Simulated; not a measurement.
# C5H4N2OS: results and run times by method

C5H4N2OS (SMILES C#Cc1nsc(OC)n1) has 13 atoms, and is taken here as neutral and with spin multiplicity 1. A run at the r²SCAN-D4/def2-SVP level (150 basis functions) took 2.1 s, on 4 threads of an Arm Neoverse V2. Every run below took under ten seconds.

Neighbour distances include: N–S 1.63 Å, C–S 1.78 Å, C–O 1.31 to 1.41 Å, C–N 1.29 to 1.36 Å. Single points, run with an electronic-structure code. Each one ran with 4 threads of an Arm Neoverse V2.
- r²SCAN-D4 (def2-SVP, 150 functions; no search from other starts): 2.1 s; energy −775.12270 hartree
- HF (STO-3G, 53 functions): 0.20 s; energy −763.73376 hartree

No cost ratio is given, since the runs differ in settings.

The r²SCAN-D4/def2-SVP run was launched with `dft run input.yaml --threads 4 --pin off --max-ram 7830MiB --events-out events.jsonl --progress --plain --runs-dir runs`.

Times are wall-clock times, each measured once on a shared host, where other jobs can slow it. The program was a development build of December 2026, and later builds may differ in speed. Unless noted, its times include a search for a lower state from other starts. Results belong to these settings; their convergence is not shown here.
